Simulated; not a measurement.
C6H16OSi: results and run times by method

C6H16OSi has 24 atoms, and is taken here as neutral and with spin multiplicity 1. A run at the RPA@PBE/def2-TZVP level (350 basis functions) finished in 18 s, on 4 threads of an Intel Xeon Platinum 8259CL (Cascade Lake), building on an earlier run. Every run below took under a minute.

Neighbour distances include: Si–O 1.68 Å, Si–C 1.87 to 1.88 Å, C–O 1.41 Å, C–C 1.52 Å. Single points, run with an electronic-structure code. Settings: no search from other starts. Each run used 4 threads of an Intel Xeon Platinum 8259CL (Cascade Lake).

Method     Basis                      Energy (hartree)  Correlation energy (hartree)  HOMO–LUMO gap (eV)  Dipole (D)  Wall time  Notes
PBE-D4     def2-TZVP (350 functions)  −602.64053        –                             6.08                0.87        7.0 s      started from an earlier run; also forces
r²SCAN-D4  def2-TZVP (350 functions)  −602.99355        –                             7.08                –           8.5 s      started from an earlier run
HF         STO-3G (60 functions)      −593.29960        –                             20.66               –           0.50 s
PBE0-D4    def2-TZVP (350 functions)  −602.71750        –                             8.31                –           9.0 s      started from an earlier run
ωB97M-V    def2-TZVP (350 functions)  −603.01149        –                             12.02               –           21 s       started from an earlier run
ωB97X-V    def2-TZVP (350 functions)  −603.07026        –                             12.52               –           20 s       started from an earlier run
MP2        def2-TZVP (350 functions)  −601.91260        −1.38012                      –                   –           14 s       12 frozen orbitals; started from an earlier run
RPA@PBE    def2-TZVP (350 functions)  −602.75568        −2.30680                      –                   –           18 s       12 frozen orbitals; started from an earlier run

No ratio to PBE-D4/def2-TZVP is drawn for the higher levels, since the runs differ in settings.

The RPA@PBE/def2-TZVP run was launched with:
    dft run in.yaml --threads 4 --pin off --events-out ev --progress --plain --max-ram 4787MiB

Times are wall-clock times, each measured once on a host shared with other jobs, which makes it rough. The times of the program are those of a development build of December 2026. The results hold for the settings shown, and need not be converged.
